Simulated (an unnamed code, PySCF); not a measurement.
# C2H12Si3 at 3 levels of theory: results, times and hardware

C2H12Si3 (SMILES [SiH3]CC([SiH3])[SiH3]) has 17 atoms, and is taken here as neutral and with spin multiplicity 1. An NMR calculation at the PBE0/pcSseg-1 level (166 basis functions) finished in PySCF, on 1 thread of an Arm Neoverse V1.

Neighbour distances: Si–C 1.90 to 1.91 Å, C–C 1.54 Å, Si–H 1.46 to 1.47 Å, C–H 1.09 to 1.10 Å. Single points, computed with the unnamed code. Each run used 2 threads of an Intel Xeon Platinum 8488C (Sapphire Rapids).
- r²SCAN-D4 (def2-SVP, 142 functions; no search from other starts): 2.2 s; energy −951.42285 hartree
- HF (STO-3G, 49 functions): 0.30 s; energy −938.63539 hartree

No cost ratio is given, since the runs differ in settings.

Neighbour distances: Si–C 1.90 to 1.91 Å, C–C 1.54 Å, Si–H 1.46 to 1.47 Å, C–H 1.09 to 1.10 Å. NMR calculation with field gradients, run with PySCF 2.14.0 (with in-house routines). Settings: pcSseg-1 (166 functions); density fitting; PBE0. Result: mean C shielding 182.2 ppm, mean H shielding 28.57 ppm, HOMO–LUMO gap 8.13 eV.

The r²SCAN-D4/def2-SVP run was launched with `dft run input.yaml --threads 2 --pin off --max-ram 4350MiB --events-out events.jsonl --progress --plain --runs-dir runs`.

Each time is the wall time of a single run on a shared host, where other jobs can slow it. The unnamed code was a development build of December 2026, and later builds may differ in speed. Unless noted, its times include a search for a lower state from other starts. The results hold for the settings shown, and need not be converged.
